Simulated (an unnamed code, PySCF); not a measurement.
# The cost of calculations on C4H7Al

C4H7Al (SMILES CCC#[C][AlH2]) has 12 atoms, and is taken here as neutral and with spin multiplicity 1. A run at the PBE0/def2-SVP level (109 basis functions) took 59 s in PySCF, on 1 thread of an Intel Xeon at 2.7 GHz.

Neighbour distances: Al–C 1.93 Å, C–C 1.22 to 1.53 Å, Al–H 1.55 Å, C–H 1.09 Å. Single points, computed with PySCF 2.14.0. Hardware for each run: 1 thread of an Intel Xeon at 2.7 GHz.
- HF (def2-SVP, 109 functions; also forces): 13 s; energy −397.22462 hartree, HOMO–LUMO gap 11.40 eV, dipole 1.86 D
- B3LYP (6-31G*, 93 functions; Cartesian functions; also forces): 50 s; energy −399.01329 hartree, HOMO–LUMO gap 5.30 eV, dipole 1.98 D
- PBE0 (def2-SVP, 109 functions; also forces): 59 s; energy −398.49782 hartree, HOMO–LUMO gap 5.89 eV, dipole 1.96 D
- CCSD (STO-3G, 36 functions; 9 frozen orbitals): 2.8 s; energy −392.98536 hartree, correlation energy −0.33542 hartree

At the same numerical settings on the same kind of machine, PBE0/def2-SVP took about 4.6 times as long as HF/def2-SVP. No ratio to HF/def2-SVP is drawn for B3LYP/6-31G* or CCSD/STO-3G, since the runs differ in settings.

Neighbour distances: Al–C 1.93 Å, C–C 1.22 to 1.53 Å, Al–H 1.55 Å, C–H 1.09 Å. Single point, computed with the unnamed code. Settings: def2-SVP (109 functions); no search from other starts. r²SCAN-D4 result: energy −398.68058 hartree.

The PBE0/def2-SVP run was launched with `OMP_NUM_THREADS=1 python input.py`.

Times are wall-clock times, each measured once on a host shared with other jobs, which makes it rough. Results belong to these settings; their convergence is not shown here.
